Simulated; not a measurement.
# In7Sb7H20 at 7 levels of theory: results, times and hardware

In7Sb7H20 has 34 atoms, and is taken here as neutral and with spin multiplicity 1. A run at the MP2/def2-SVP level (464 basis functions) needed 17 s, on one NVIDIA H100 GPU and 2 threads of an AMD EPYC 7R13 (Zen 3), building on an earlier run.

Neighbour distances: In–Sb 2.83 to 2.96 Å, Sb–H 1.72 Å, In–H 1.73 to 1.74 Å. Single points, computed with an electronic-structure code. Settings: def2-SVP (464 functions); no search from other starts; core potential; started from an earlier run. Each one ran with one NVIDIA H100 GPU and 2 threads of an AMD EPYC 7R13 (Zen 3).

| Method | Energy (hartree) | Correlation energy (hartree) | HOMO–LUMO gap (eV) | Dipole (D) | Wall time | Notes |
| --- | --- | --- | --- | --- | --- | --- |
| PBE-D4 | −3024.86616 | – | 2.88 | – | 17 s | density fitting |
| B97M-V | −3024.87323 | – | 3.30 | – | 21 s | density fitting |
| r²SCAN-D4 | −3026.03915 | – | 3.24 | 8.89 | 16 s | density fitting; also forces |
| LC-ωPBE | −3025.28508 | – | 8.49 | – | 15 s | density fitting |
| PBE0-D4 | −3024.98309 | – | 4.44 | – | 11 s | density fitting |
| PBE-QIDH | −3020.99249 | – | – | – | 24 s | 56 frozen orbitals; density fitting; also forces |
| MP2 | −3012.57298 | −1.54741 | – | – | 17 s | 56 frozen orbitals |

No ratio to PBE-D4 is drawn for the higher levels, because of different settings or a start from an earlier run.

The MP2 run was launched with `dft run in.yaml --threads 2 --pin off --events-out ev --progress --plain --max-ram 32768MiB --backend cuda --devices 0, --max-vram 18GiB`.

Times are wall-clock times, each measured once on a shared host, where other jobs can slow it. Other jobs may have used the GPU too. The times of the program are those of a development build of December 2026. The results hold for the settings shown, and need not be converged.
